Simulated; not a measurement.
How long does CCSD(T) take for C5H4ClNO2?

C5H4ClNO2 (SMILES Nc1oc(=O)ccc1Cl) has 13 atoms, and is taken here as neutral and with spin multiplicity 1. A run at the CCSD(T)/def2-SVP level (150 basis functions) needed 14 s, on 4 threads of an AMD EPYC 9R45 (Zen 5). Every run below took under a minute.

Neighbour distances include: C–Cl 1.73 Å, C–O 1.20 to 1.43 Å, C–N 1.34 Å, C–C 1.37 to 1.43 Å. Single points, computed with an electronic-structure code. Each run used 4 threads of an AMD EPYC 9R45 (Zen 5).

Method   Basis                       Energy (hartree)  Correlation energy (hartree)  Wall time  Notes
MP2      def2-TZVPP (346 functions)  −857.12657        −1.62364                      4.2 s      13 frozen orbitals
CCSD(T)  def2-SVP (150 functions)    −856.26946        −1.38454                      14 s       13 frozen orbitals

No cost ratio is given, since the runs differ in settings.

Another geometry was used too. Neighbour distances include: C–Cl 1.74 Å, C–O 1.20 to 1.41 Å, C–N 1.35 Å, C–C 1.36 to 1.43 Å. Single point, computed with an electronic-structure code. Settings: def2-SVP (150 functions); no search from other starts. r²SCAN-D4 took 0.80 s on 4 threads of an AMD EPYC 9R45 (Zen 5). Result: energy −857.66639 hartree.

The CCSD(T)/def2-SVP run was launched with:
    dft run input.yaml --threads 4 --pin off --max-ram 7830MiB --events-out events.jsonl --progress --plain --runs-dir runs

Times are wall-clock times, each measured once on a shared host, where other jobs can slow it. The times of the program are those of a development build of December 2026. Unless noted, its times include a search for a lower state from other starts. The results hold for the settings shown, and need not be converged.
